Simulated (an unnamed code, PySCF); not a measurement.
The cost of calculations on C6H5OPS

C6H5OPS (SMILES C#Cc1coc(SC)p1) has 14 atoms, and is taken here as neutral and with spin multiplicity 1. A run at the CCSD(T)/def2-SVP level (159 basis functions) took 44 s in the unnamed code, on 4 threads of an Arm Neoverse V2.

Neighbour distances include: C–S 1.75 to 1.82 Å, C–P 1.73 to 1.79 Å, C–O 1.34 Å, C–C 1.20 to 1.40 Å. NMR calculations, computed with PySCF 2.14.0 (with in-house routines). Settings: density fitting. Each run used 1 thread of an Arm Neoverse V1.

Method  Basis                      Mean C shielding (ppm)  Mean H shielding (ppm)  HOMO–LUMO gap (eV)
B97-D   6-31++G** (200 functions)  92.0                    28.10                   3.33
PBE0    pcSseg-1 (192 functions)   72.3                    27.88                   5.10

Another geometry was used too. Neighbour distances include: C–S 1.75 to 1.82 Å, C–P 1.74 to 1.82 Å, C–O 1.35 to 1.36 Å, C–C 1.21 to 1.42 Å. Single points, computed with the unnamed code. Each one ran with 4 threads of an Arm Neoverse V2.

Method   Basis                       Energy (hartree)  Correlation energy (hartree)  Wall time  Notes
MP2      def2-TZVPP (371 functions)  −1044.76935       −1.49419                      13 s       17 frozen orbitals
CCSD(T)  def2-SVP (159 functions)    −1043.98383       −1.31440                      44 s       17 frozen orbitals

No cost ratio is given, since the runs differ in settings.

Neighbour distances include: C–S 1.75 to 1.82 Å, C–P 1.73 to 1.79 Å, C–O 1.34 Å, C–C 1.20 to 1.40 Å. Single point, run with the unnamed code. Settings: def2-SVP (159 functions); no search from other starts. r²SCAN-D4 took 2.1 s on 4 threads of an Arm Neoverse V2. Result: energy −1045.63652 hartree.

The CCSD(T)/def2-SVP run was launched with:
    dft run input.yaml --threads 4 --pin off --max-ram 7830MiB --events-out events.jsonl --progress --plain --runs-dir runs

Each time is the wall time of a single run on a host shared with other jobs, which makes it rough. The times of the unnamed code are those of a development build of December 2026. Unless noted, its times include a search for a lower state from other starts. The results hold for the settings shown, and need not be converged.
